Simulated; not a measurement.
C4H6BClSi at 3 levels of theory: results, times and hardware

C4H6BClSi (SMILES [SiH3]C1=CC=CB1Cl) has 13 atoms, and is taken here as neutral and with spin multiplicity 1. A run at the CCSD(T)/def2-SVP level (136 basis functions) finished in 54 s, on 2 threads of an Intel Xeon at 2.5 GHz (Skylake/Cascade Lake).

Neighbour distances include: B–Cl 1.75 Å, Si–C 1.86 Å, C–C 1.35 to 1.51 Å, B–C 1.57 to 1.59 Å. Single points, run with an electronic-structure code. Hardware for each run: 2 threads of an Intel Xeon at 2.5 GHz (Skylake/Cascade Lake).

Method   Basis                       Energy (hartree)  Correlation energy (hartree)  Wall time  Notes
MP2      def2-TZVPP (323 functions)  −929.19868        −1.02494                      42 s       15 frozen orbitals
CCSD(T)  def2-SVP (136 functions)    −928.64591        −0.92337                      54 s       15 frozen orbitals

No cost ratio is given, since the runs differ in settings.

Another geometry was used too. Neighbour distances include: B–Cl 1.68 Å, Si–C 1.87 Å, C–C 1.34 to 1.48 Å, B–C 1.58 to 1.59 Å. Single point, run with an electronic-structure code. Settings: def2-SVP (136 functions); no search from other starts. r²SCAN-D4 took 6.0 s on 2 threads of an Intel Xeon at 2.5 GHz (Skylake/Cascade Lake). Result: energy −930.03749 hartree, HOMO–LUMO gap 2.19 eV.

The CCSD(T)/def2-SVP run was launched with:
    dft run input.yaml --threads 2 --pin off --max-ram 5220MiB --events-out events.jsonl --progress --plain --runs-dir runs

Times are wall-clock times, each measured once on a host shared with other jobs, which makes it rough. The program was a development build of December 2026, and later builds may differ in speed. Unless noted, its times include a search for a lower state from other starts. Results belong to these settings; their convergence is not shown here.
